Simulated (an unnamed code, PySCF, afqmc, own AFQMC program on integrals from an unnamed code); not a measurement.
# How long does CCSDT(Q) take for AlCl?

AlCl has 2 atoms, and is taken here as neutral and with spin multiplicity 3, which need not be its ground state. A run at the CCSDT(Q)/aug-cc-pVDZ level (54 basis functions) needed 43 s in the unnamed code, on 1 thread of an Arm Neoverse V1. Every run below took under five minutes.

Neighbour distances: Al–Cl 2.30 Å. Single points, run with the unnamed code. Settings: unrestricted.

| Method | Basis | Energy (hartree) | Correlation energy (hartree) | Wall time | Hardware | Notes |
| --- | --- | --- | --- | --- | --- | --- |
| BLYP | aug-cc-pVDZ (54 functions) | −702.57781 | – | 6.0 s | 1 thread, Arm Neoverse V1 |  |
| PBE | aug-cc-pVDZ (54 functions) | −702.25440 | – | 5.5 s | 1 thread, Arm Neoverse V1 |  |
| r²SCAN | aug-cc-pVDZ (54 functions) | −702.52446 | – | 4.8 s | 1 thread, Arm Neoverse V1 |  |
| HF | aug-cc-pVDZ (54 functions) | −701.40535 | – | 0.66 s | 1 thread, Arm Neoverse V1 |  |
| B3LYP | aug-cc-pVDZ (54 functions) | −702.61087 | – | 2.7 s | 1 thread, Arm Neoverse V1 |  |
| PBE0 | aug-cc-pVDZ (54 functions) | −702.31535 | – | 2.5 s | 1 thread, Arm Neoverse V1 |  |
| ωB97M-V | aug-cc-pVDZ (54 functions) | −702.53321 | – | 8.0 s | 1 thread, Arm Neoverse V1 |  |
| B2PLYP | aug-cc-pVDZ (54 functions) | −702.31815 | – | 2.4 s | 1 thread, Arm Neoverse V1 | 10 frozen orbitals |
| MP2 | aug-cc-pVDZ (54 functions) | −701.57580 | −0.17045 | 0.72 s | 1 thread, Arm Neoverse V1 | 10 frozen orbitals |
| RPA@PBE | aug-cc-pVDZ (54 functions) | −701.69450 | −0.30819 | 8.0 s | 1 thread, Arm Neoverse V1 | 10 frozen orbitals |
| CCSD(T) | aug-cc-pVDZ (54 functions) | −701.59844 | −0.19309 | 3.4 s | 1 thread, Arm Neoverse V1 | 10 frozen orbitals |
| CCSD(T) | aug-cc-pVTZ (100 functions) | −701.67908 | −0.25286 | 21 s | 1 × NVIDIA H100 + 2 threads, AMD EPYC 7R13 (Zen 3) | 10 frozen orbitals |
| CCSDT(Q) | aug-cc-pVDZ (54 functions) | −701.59968 | −0.19432 | 43 s | 1 thread, Arm Neoverse V1 | 10 frozen orbitals |

No ratio to PBE/aug-cc-pVDZ is drawn for the higher levels, because of different hardware or settings or searches for a lower state. CCSDT(Q)/aug-cc-pVDZ lies 1.24 millihartree below CCSD(T)/aug-cc-pVDZ. A busy host probably lengthened the run of CCSD(T)/aug-cc-pVTZ.

Another geometry was used too. Neighbour distances: Al–Cl 2.12 Å. Single point, run with afqmc (an in-house AFQMC program). Settings: def2-TZVP (74 functions); unrestricted; 10 correlated electrons; integrals made beforehand. AFQMC/CISD (phaseless, with the CISD trial state; statistical error 0.12 millihartree) result: energy −701.66629 hartree.

Another geometry was used too. Neighbour distances: Al–Cl 2.13 Å. Single points, computed with PySCF 2.14.0. Settings: STO-6G (18 functions); unrestricted. Each one ran with 1 thread of an Arm Neoverse V2.

| Method | Energy (hartree) | Correlation energy (hartree) | Dipole (D) | Notes |
| --- | --- | --- | --- | --- |
| PBE | −699.61212 | – | 4.21 |  |
| r²SCAN | −699.94206 | – | 4.53 |  |
| B3LYP | −699.96319 | – | 4.40 |  |
| B2PLYP | −699.66978 | – | – | 10 frozen orbitals |
| MP2 | −698.88907 | −0.00837 | – | 10 frozen orbitals |
| CISD | −698.89264 | −0.01194 | – | 10 frozen orbitals |
| CCSD(T) | −698.89300 | −0.01230 | – | 10 frozen orbitals |
| CCSDT | −698.89310 | −0.01240 | – | 10 frozen orbitals |

No ratio to PBE is drawn for the higher levels, because of a very short run.

The geometry is the same as just above. Single points, run with the unnamed code. Settings: unrestricted.

| Method | Basis | Energy (hartree) | Wall time | Hardware | Notes |
| --- | --- | --- | --- | --- | --- |
| PBE | aug-cc-pVTZ (100 functions) | −702.28257 | 13 s | 1 thread, AMD EPYC 7R13 (Zen 3) |  |
| full CI | STO-3G (18 functions) | −693.52640 | 0.42 s | 1 thread, Arm Neoverse N1 | 10 frozen orbitals |

No cost ratio is given, since the runs differ in hardware and settings.

The CCSDT(Q)/aug-cc-pVDZ run was launched with `dft run in.yaml --threads 1 --pin off --events-out ev --progress --plain --max-ram 2393MiB`.

Each time is the wall time of a single run on a host shared with other jobs, which makes it rough. Other jobs may have used the GPU too. The unnamed code was a development build of December 2026, and later builds may differ in speed. Unless noted, its times include a search for a lower state from other starts. Results belong to these settings; their convergence is not shown here.
